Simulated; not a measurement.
# C5H4F3NS at 3 levels of theory: results, times and hardware

C5H4F3NS (SMILES Nc1ccsc1C(F)(F)F) has 14 atoms, and is taken here as neutral and with spin multiplicity 1. A run at the CCSD(T)/def2-SVP level (164 basis functions) took 3.0 min, on 2 threads of an Arm Neoverse V1. Every run below took under five minutes.

Neighbour distances include: C–S 1.72 to 1.75 Å, C–F 1.34 to 1.36 Å, C–N 1.38 Å, C–C 1.37 to 1.48 Å. Single points, run with an electronic-structure code. Each run used 2 threads of an Arm Neoverse V1.
- MP2 (def2-TZVPP, 377 functions; 14 frozen orbitals): 33 s; energy −944.10602 hartree, correlation energy −1.91112 hartree
- CCSD(T) (def2-SVP, 164 functions; 14 frozen orbitals): 3.0 min; energy −942.99401 hartree, correlation energy −1.59004 hartree

No cost ratio is given, since the runs differ in settings.

Another geometry was used too. Neighbour distances include: C–S 1.71 to 1.74 Å, C–F 1.34 to 1.36 Å, C–N 1.37 Å, C–C 1.35 to 1.48 Å. Single point, run with an electronic-structure code. Settings: def2-SVP (164 functions); no search from other starts. r²SCAN-D4 took 5.4 s on 2 threads of an Arm Neoverse V1. Result: energy −944.59644 hartree, HOMO–LUMO gap 3.91 eV.

The CCSD(T)/def2-SVP run was launched with `dft run input.yaml --threads 2 --pin off --max-ram 5220MiB --events-out events.jsonl --progress --plain --runs-dir runs`.

Times are wall-clock times, each measured once on a shared host, where other jobs can slow it. The times of the program are those of a development build of December 2026. Unless noted, its times include a search for a lower state from other starts. Results belong to these settings; their convergence is not shown here.
